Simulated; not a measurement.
What PBE and PBE0 cost for C18H8F6S4

C18H8F6S4 has 36 atoms, and is taken here with a charge of −1 and with spin multiplicity 2. A run at the PBE0-D4/def2-TZVP level (940 basis functions) finished in 19 s, on one NVIDIA H100 GPU and 2 threads of an AMD EPYC 7R13 (Zen 3). Every run below took under a minute.

Neighbour distances: C–S 1.74 to 1.75 Å, C–F 1.35 to 1.36 Å, C–C 1.38 to 1.50 Å, C–H 1.10 Å. Single points, run with an electronic-structure code. Settings: unrestricted; no search from other starts; density fitting. Each run used one NVIDIA H100 GPU and 2 threads of an AMD EPYC 7R13 (Zen 3).

Method   Basis                       Energy (hartree)  Wall time  Notes
PBE-D4   def2-TZVP (940 functions)   −2881.18923       15 s       started from an earlier run
B3LYP5   cc-pVTZ-DK (968 functions)  −2887.47229       26 s
PBE0-D4  def2-TZVP (940 functions)   −2881.32568       19 s

No ratio to PBE-D4/def2-TZVP is drawn for B3LYP5/cc-pVTZ-DK or PBE0-D4/def2-TZVP, since the runs differ in settings.

The PBE0-D4/def2-TZVP run was launched with:
    dft run in.yaml --threads 2 --pin off --events-out ev --progress --plain --max-ram 32768MiB --backend cuda --devices 0, --max-vram 18GiB

Each time is the wall time of a single run on a host shared with other jobs, which makes it rough. Other jobs may have used the GPU too. The program was a development build of December 2026, and later builds may differ in speed. The results hold for the settings shown, and need not be converged.
